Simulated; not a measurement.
# The cost of calculations on CCo

CCo has 2 atoms, and is taken here with a charge of +1 and with spin multiplicity 3, which need not be its ground state. A run at the RPA@PBE/def2-TZVPP level (95 basis functions) finished in 28 s, on one NVIDIA H100 GPU and 2 threads of an AMD EPYC 7R13 (Zen 3).

Neighbour distances: Co–C 1.69 Å. Single points, run with an electronic-structure code. Settings: unrestricted.

| Method | Basis | Energy (hartree) | Correlation energy (hartree) | Wall time | Hardware | Notes |
| --- | --- | --- | --- | --- | --- | --- |
| PBE | def2-TZVPP (95 functions) | −1420.15012 | – | 22 s | 1 × NVIDIA H100 + 2 threads, AMD EPYC 7R13 (Zen 3) |  |
| r²SCAN | def2-TZVPP (95 functions) | −1420.37935 | – | 13 s | 1 × NVIDIA H100 + 2 threads, AMD EPYC 7R13 (Zen 3) |  |
| HF | def2-TZVPP (95 functions) | −1418.81666 | – | 44 s | 1 thread, AMD EPYC 7R13 (Zen 3) |  |
| B3LYP | def2-TZVPP (95 functions) | −1420.44353 | – | 16 s | 1 × NVIDIA H100 + 2 threads, AMD EPYC 7R13 (Zen 3) |  |
| PBE0 | def2-TZVPP (95 functions) | −1420.11555 | – | 69 s | 1 × NVIDIA H100 + 2 threads, AMD EPYC 7R13 (Zen 3) |  |
| ωB97M-V | def2-TZVPP (95 functions) | −1420.30135 | – | 31 s | 1 × NVIDIA H100 + 2 threads, AMD EPYC 7R13 (Zen 3) |  |
| B2PLYP | def2-TZVPP (95 functions) | −1420.07308 | – | 1.7 min | 1 × NVIDIA H100 + 2 threads, AMD EPYC 7R13 (Zen 3) | 10 frozen orbitals |
| MP2 | def2-SVP (45 functions) | −1418.89484 | −0.34787 | 0.69 s | 1 thread, Arm Neoverse V1 | 6 frozen orbitals; no search from other starts; density fitting; also forces |
| RPA@PBE | def2-TZVPP (95 functions) | −1419.43303 | −0.82276 | 28 s | 1 × NVIDIA H100 + 2 threads, AMD EPYC 7R13 (Zen 3) | 10 frozen orbitals |

No ratio to PBE/def2-TZVPP is drawn for the higher levels, because of different hardware or settings or searches for a lower state. ⟨S²⟩ of the unrestricted determinant reaches 3.73, against 2.00 for a pure spin state.

The RPA@PBE/def2-TZVPP run was launched with `dft run in.yaml --threads 2 --pin off --events-out ev --progress --plain --max-ram 24576MiB --backend cuda --devices 0, --max-vram 18GiB`.

Each time is the wall time of a single run on a host shared with other jobs, which makes it rough. Other jobs may have used the GPU too. The program was a development build of December 2026, and later builds may differ in speed. Unless noted, its times include a search for a lower state from other starts. Results belong to these settings; their convergence is not shown here.
